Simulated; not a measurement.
# Timings for Cd4S5: PBE, B2PLYP and more

Cd4S5 has 9 atoms, and is taken here with a charge of +1 and with spin multiplicity 2. A run at the B2PLYP/def2-SVP level (214 basis functions) took 25 s, on 4 threads of an Arm Neoverse V2, building on an earlier run.

Neighbour distances: Cd–Cd 3.00 to 3.47 Å, Cd–S 2.46 to 2.98 Å, S–S 2.12 to 2.13 Å. Single points, run with an electronic-structure code. Settings: def2-SVP (214 functions); unrestricted; no search from other starts; core potential. Each one ran with 4 threads of an Arm Neoverse V2.

| Method | Energy (hartree) | Wall time | Notes |
| --- | --- | --- | --- |
| PBE-D4 | −2660.39457 | 10 s | started from an earlier run |
| PBE0-D4 | −2660.50508 | 20 s |  |
| B2PLYP | −2659.74400 | 25 s | 25 frozen orbitals; started from an earlier run |

No ratio to PBE-D4 is drawn for PBE0-D4 or B2PLYP, because of different settings or a start from an earlier run.

The B2PLYP run was launched with `dft run in.yaml --threads 4 --pin off --events-out ev --progress --plain --max-ram 4787MiB`.

Each time is the wall time of a single run on a shared host, where other jobs can slow it. The program was a development build of December 2026, and later builds may differ in speed. The results hold for the settings shown, and need not be converged.
